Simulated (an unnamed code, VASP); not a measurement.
# How long does PBE0 take for Cd16Te15?

The system is a supercell of composition Cd16Te15. A run at the PBE0 level (31 atoms, 1×1×1 k mesh) finished in 2.4 min in VASP, on one NVIDIA H100 GPU and 1 MPI rank on an AMD EPYC 7R13 (Zen 3).

Cell: 31 atoms, edges of 11.356 Å, angles of 109.5°, 36.36 Å³ per atom. Single points with forces and stress, run with VASP 6.6.1. Settings: plane waves to 400 eV with PAW (Cd, Te); a 1×1×1 k mesh; no spin polarisation.

| Method | Gap (eV) | Pressure (GPa) | Largest force (eV/Å) | Wall time | Hardware | Notes |
| --- | --- | --- | --- | --- | --- | --- |
| PBE | 1.43 | −0.6 | 0.012 | 3.9 min | 1 MPI rank, Intel Xeon |  |
| PBE0 | 2.97 | −2.1 | 0.122 | 2.4 min | 1 × NVIDIA H100 + 1 MPI rank, AMD EPYC 7R13 (Zen 3) | PRECFOCK = Fast |

No ratio is drawn from the two times, since the runs differ in hardware. The gap is 1.54 eV wider with PBE0 than with PBE. The time of PBE0 includes a first step with PBE, which took 50 s. A busy host probably lengthened the run of PBE0.

Cell: 31 atoms, edges of 11.356 Å, angles of 109.5°, 36.36 Å³ per atom. Its atoms' positions may differ from those above. Single points with forces, run with the unnamed code. Settings: no spin polarisation. Each run used one NVIDIA H100 GPU and 2 threads of an AMD EPYC 7R13 (Zen 3).

| Method | Basis | k mesh | Gap (eV) | Largest force (eV/Å) |
| --- | --- | --- | --- | --- |
| PBE | PAW (an earlier set), 420 eV | 2×2×2 shifted | 1.44 | 0.059 |
| r²SCAN | PAW (an earlier set), 500 eV | 1×1×1 shifted | 2.02 | 0.061 |

Each step of the PBE0 run was launched with `mpirun -np 1 vasp_gam > vasp.out`.

Times are wall-clock times, each measured once on a host shared with other jobs, which makes it rough. Other jobs may have used the GPU too. Gaps lie between the cell's highest filled and lowest empty level on the k mesh. Results belong to these settings; their convergence is not shown here.
